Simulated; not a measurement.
# Timings for Cs4H3: PBE, PBE0 and more

Cs4H3 has 7 atoms, and is taken here with a charge of −1 and with spin multiplicity 3, which need not be its ground state. A run at the PBE0-D4/def2-TZVPD level (155 basis functions) needed 12 s, on 4 threads of an Arm Neoverse V2. Every run below took under a minute.

Neighbour distances: Cs–Cs 4.38 to 5.53 Å, Cs–H 2.66 to 3.05 Å. Single points, run with an electronic-structure code. Settings: def2-TZVPD (155 functions); unrestricted; no search from other starts; core potential. Each one ran with 4 threads of an Arm Neoverse V2.

| Method | Energy (hartree) | Wall time | Notes |
| --- | --- | --- | --- |
| PBE-D4 | −82.43009 | 8.0 s | started from an earlier run |
| r²SCAN-D4 | −82.42494 | 18 s | started from an earlier run |
| PBE0-D4 | −82.39988 | 12 s |  |

No ratio to PBE-D4 is drawn for r²SCAN-D4 or PBE0-D4, because of different settings or a start from an earlier run. The highest filled level lies above zero in at least one run, where the extra charge is then held only by the finite basis.

The PBE0-D4 run was launched with `dft run in.yaml --threads 4 --pin off --events-out ev --progress --plain --max-ram 3916MiB`.

Times are wall-clock times, each measured once on a host shared with other jobs, which makes it rough. The times of the program are those of a development build of December 2026. Results belong to these settings; their convergence is not shown here.
